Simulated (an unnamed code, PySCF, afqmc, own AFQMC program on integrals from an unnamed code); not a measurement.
# Timings for GeH2O: PBE, CCSDT(Q) and more

GeH2O has 4 atoms, and is taken here as neutral and with spin multiplicity 1. A run at the CCSDT(Q)/cc-pVTZ level (101 basis functions) took 8.0 s in the unnamed code, on one NVIDIA H100 GPU and 2 threads of an AMD EPYC 7R13 (Zen 3).

Neighbour distances: Ge–O 1.63 Å, Ge–H 1.54 Å. Single points, run with the unnamed code.

| Method | Basis | Energy (hartree) | Correlation energy (hartree) | HOMO–LUMO gap (eV) | Dipole (D) | Wall time | Hardware | Notes |
| --- | --- | --- | --- | --- | --- | --- | --- | --- |
| PBE | cc-pVTZ (101 functions) | −2153.05841 | – | 3.06 | – | 0.81 s | 1 thread, AMD EPYC 7R13 (Zen 3) |  |
| r²SCAN | cc-pVTZ (101 functions) | −2153.40365 | – | – | 3.64 | 2.4 s | 1 thread, AMD EPYC 7R13 (Zen 3) | also forces |
| HF | cc-pVTZ (101 functions) | −2151.40240 | – | – | – | 5.0 s | 1 thread, AMD EPYC 7R13 (Zen 3) | unrestricted |
| B3LYP | cc-pVTZ (101 functions) | −2153.49936 | – | – | – | 1.2 s | 1 thread, AMD EPYC 7R13 (Zen 3) |  |
| BHLYP | cc-pVTZ (101 functions) | −2153.38420 | – | – | – | 1.2 s | 1 thread, AMD EPYC 7R13 (Zen 3) |  |
| PBE0 | cc-pVTZ (101 functions) | −2153.10216 | – | 5.42 | 3.84 | 1.5 s | 1 thread, AMD EPYC 7R13 (Zen 3) | also forces |
| B2PLYP | cc-pVTZ (101 functions) | −2152.99419 | – | – | – | 2.4 s | 1 thread, AMD EPYC 7R13 (Zen 3) | 15 frozen orbitals |
| RPA@PBE | cc-pVTZ (101 functions) | −2151.95289 | −0.59556 | – | – | 2.0 s | 1 thread, AMD EPYC 7R13 (Zen 3) | 15 frozen orbitals |
| CCSD(T) | cc-pVTZ (101 functions) | −2151.79357 | −0.39115 | – | – | 10 s | 1 thread, AMD EPYC 7R13 (Zen 3) | 15 frozen orbitals; also forces |
| CCSD(T) | def2-QZVPP (206 functions) | −2151.82893 | −0.41452 | – | – | 13 s | 1 × NVIDIA H100 + 1 thread, AMD EPYC 7R13 (Zen 3) | 15 frozen orbitals |
| BCCD(T) | cc-pVTZ (101 functions) | −2151.79365 | −0.39123 | – | – | 4.0 s | 1 thread, AMD EPYC 7R13 (Zen 3) | 15 frozen orbitals |
| CCSDT(Q) | cc-pVTZ (101 functions) | −2151.79556 | −0.39312 | – | – | 8.0 s | 1 × NVIDIA H100 + 2 threads, AMD EPYC 7R13 (Zen 3) | 15 frozen orbitals |
| CCSDTQ | cc-pVDZ (51 functions) | −2151.61737 | −0.32168 | – | – | 24 s | 1 × NVIDIA H100 + 2 threads, AMD EPYC 7R13 (Zen 3) | 15 frozen orbitals |

On like hardware and at like settings, B2PLYP/cc-pVTZ took about 2.0 times as long as B3LYP/cc-pVTZ, RPA@PBE/cc-pVTZ about 1.7 times and BCCD(T)/cc-pVTZ about 3.4 times. No ratio to B3LYP/cc-pVTZ is drawn for the other higher levels, since the runs differ in hardware or settings. CCSDT(Q)/cc-pVTZ lies 1.99 millihartree below CCSD(T)/cc-pVTZ.

The geometry is the same as above. Single points, computed with afqmc (an in-house AFQMC program). Settings: 12 correlated electrons; integrals made beforehand.

| Method | Basis | Energy (hartree) | Hardware | Notes |
| --- | --- | --- | --- | --- |
| AFQMC/HF | cc-pVDZ (51 functions) | −2151.61847 | 1 thread, Intel Xeon Platinum 8488C (Sapphire Rapids) | phaseless, with the HF trial state; statistical error 3.36 millihartree |
| AFQMC/HF | cc-pVTZ (101 functions) | −2151.79959 | 1 × NVIDIA H100 + 2 threads, AMD EPYC 7R13 (Zen 3) | phaseless, with the HF trial state; statistical error 1.03 millihartree |

Another geometry was used too. Neighbour distances: Ge–O 1.57 Å, Ge–H 1.52 to 1.53 Å. Single points, run with PySCF 2.14.0. Settings: STO-3G (25 functions).

| Method | Energy (hartree) | Correlation energy (hartree) | HOMO–LUMO gap (eV) | Dipole (D) | Hardware | Notes |
| --- | --- | --- | --- | --- | --- | --- |
| PBE | −2127.92975 | – | 2.12 | 1.47 | 1 thread, Arm Neoverse V1 |  |
| r²SCAN | −2128.43457 | – | 2.72 | 1.59 | 1 thread, Arm Neoverse V1 |  |
| HF | −2126.67287 | – | 14.33 | 2.11 | 1 thread, Arm Neoverse V2 |  |
| B3LYP | −2128.36653 | – | 4.84 | 1.62 | 1 thread, Arm Neoverse V1 |  |
| B2PLYP | −2127.94898 | – | – | – | 1 thread, Arm Neoverse V1 | 10 frozen orbitals |
| MP2 | −2126.79529 | −0.12242 | – | – | 1 thread, Arm Neoverse V1 | 10 frozen orbitals |
| CISD | −2126.80736 | −0.13449 | – | – | 1 thread, Arm Neoverse V1 | 10 frozen orbitals |
| CCSD(T) | −2126.82038 | −0.14751 | – | – | 1 thread, Arm Neoverse V1 | 10 frozen orbitals |
| CCSDT(Q) | −2126.82124 | −0.14837 | – | – | 1 thread, Arm Neoverse V1 | 10 frozen orbitals |

CCSDT(Q) lies 0.86 millihartree below CCSD(T).

The geometry is the same as just above. Single points, run with the unnamed code.

| Method | Basis | Energy (hartree) | Wall time | Hardware | Notes |
| --- | --- | --- | --- | --- | --- |
| PBE-D3(BJ) | pcseg-1 (51 functions) | −2152.73713 | 1.2 s | 1 thread, Intel Xeon at 2.5 GHz (Skylake/Cascade Lake) |  |
| full CI | STO-3G (25 functions) | −2126.82130 | 7.5 s | 1 thread, Arm Neoverse V1 | 10 frozen orbitals |

No ratio is drawn from the two times, since the runs differ in hardware and settings.

The CCSDT(Q)/cc-pVTZ run was launched with `dft run in.yaml --threads 2 --pin off --events-out ev --progress --plain --max-ram 23808MiB --backend cuda --devices 0, --max-vram 18GiB`.

Each time is the wall time of a single run on a host shared with other jobs, which makes it rough. Other jobs may have used the GPU too. The unnamed code was a development build of December 2026, and later builds may differ in speed. Unless noted, its times include a search for a lower state from other starts. The results hold for the settings shown, and need not be converged.
